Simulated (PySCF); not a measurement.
# How long does B3LYP take for C4H11BO2?

C4H11BO2 (SMILES BCOCCOC) has 18 atoms, and is taken here as neutral and with spin multiplicity 1. An NMR calculation at the B3LYP/6-31++G** level (192 basis functions) took 21 s in PySCF, on 1 thread of an Arm Neoverse V1. Every run below took under a minute.

Neighbour distances include: C–O 1.40 to 1.42 Å, C–C 1.52 Å, B–C 1.57 Å, C–H 1.09 to 1.11 Å. NMR calculations, run with PySCF 2.14.0 (with in-house routines). Settings: density fitting. Hardware for each run: 1 thread of an Arm Neoverse V1.
- BLYP (pcSseg-1, 174 functions): 31 s; mean C shielding 98.8 ppm, mean H shielding 27.18 ppm, HOMO–LUMO gap 3.25 eV
- B3LYP (6-31++G**, 192 functions): 21 s; mean C shielding 122.1 ppm, mean H shielding 27.38 ppm, HOMO–LUMO gap 5.47 eV
- PBE0 (pcSseg-1, 174 functions; also field gradients): 21 s; mean C shielding 112.4 ppm, mean H shielding 27.21 ppm, HOMO–LUMO gap 5.91 eV

No ratio to BLYP/pcSseg-1 is drawn for B3LYP/6-31++G** or PBE0/pcSseg-1, since the runs differ in settings.

Each time is the wall time of a single run on a host shared with other jobs, which makes it rough. The results hold for the settings shown, and need not be converged.
